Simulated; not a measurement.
# What PBE and r²SCAN cost for SrPt3Al2

The system is a crystal of composition SrPt3Al2. A relaxation of cell and atoms at the r²SCAN level (6 atoms, 6×6×10 k mesh) took 4.7 min, on 1 thread of an Intel Xeon at 2.5 GHz (Skylake/Cascade Lake). Every run below took under five minutes.

Starting cell: 6 atoms, space group P6/mmm, edges of 5.663, 5.663 and 3.894 Å, angles of 90°, 90° and 120°, 18.02 Å³ per atom. Relaxations of cell and atoms, computed with an electronic-structure code. Settings: no spin polarisation.

| Method | Basis | k mesh | Relaxed volume (Å³/atom) | Gap (eV) | Wall time | Hardware | Notes |
| --- | --- | --- | --- | --- | --- | --- | --- |
| PBE | PAW, 420 eV | 6×6×4 | 18.65 | none | 20 s | 1 thread, Arm Neoverse V2 |  |
| PBEsol | PAW, 420 eV | 12×12×10 | 17.97 | none | 2.5 min | 1 thread, Arm Neoverse V2 | also fields on a grid |
| r²SCAN | PAW, 500 eV | 6×6×10 | 18.24 | none | 4.7 min | 1 thread, Intel Xeon at 2.5 GHz (Skylake/Cascade Lake) | also fields on a grid |

No ratio to PBE is drawn for r²SCAN, since the runs differ in hardware and settings.

The r²SCAN run was launched with `dft run input.yaml --threads 1 --pin off --max-ram 2560MiB --backend cpu --events-out ev --progress --plain --runs-dir out`.

Times are wall-clock times, each measured once on a shared host, where other jobs can slow it. The program was a development build of December 2026, and later builds may differ in speed. Results belong to these settings; their convergence is not shown here.
